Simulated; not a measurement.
# Timings for C3H10FInSi: revPBE and r²SCAN

C3H10FInSi has 16 atoms, and is taken here with a charge of −1 and with spin multiplicity 2. A run at the r²SCAN-D3(BJ)-ATM/def2-SVP level (150 basis functions) needed 20 s, on 2 threads of an AMD EPYC 7R13 (Zen 3). Every run below took under a minute.

Neighbour distances include: In–C 2.44 Å, Si–C 1.55 to 1.98 Å, C–F 1.58 Å, C–C 1.49 Å. No bond of normal length joins C3H9FInSi and H, which come within 1.81 Å. The geometry need not be a minimum. Single point with forces, computed with an electronic-structure code. Settings: def2-TZVPP (356 functions); restricted open-shell; core potential. revPBE-D3(BJ)-ATM took 6.0 s on one NVIDIA H100 GPU and 2 threads of an AMD EPYC 7R13 (Zen 3). Result: energy −699.47308 hartree.

Another geometry was used too. Neighbour distances include: In–Si 3.03 Å, In–F 2.36 Å, In–C 1.92 Å, Si–C 1.64 to 1.99 Å. No bond of normal length joins C3H8FInSi, H and H, which come within 1.39 Å. The geometry need not be a minimum. Single point with forces, computed with an electronic-structure code. Settings: def2-SVP (150 functions); unrestricted; core potential. r²SCAN-D3(BJ)-ATM took 20 s on 2 threads of an AMD EPYC 7R13 (Zen 3). Result: energy −699.20797 hartree.

The r²SCAN-D3(BJ)-ATM/def2-SVP run was launched with `dft run in.yaml --threads 2 --pin off --events-out ev --progress --plain --max-ram 31744MiB --backend cpu`.

Times are wall-clock times, each measured once on a shared host, where other jobs can slow it. Other jobs may have used the GPU too. The program was a development build of December 2026, and later builds may differ in speed. Unless noted, its times include a search for a lower state from other starts. Results belong to these settings; their convergence is not shown here.
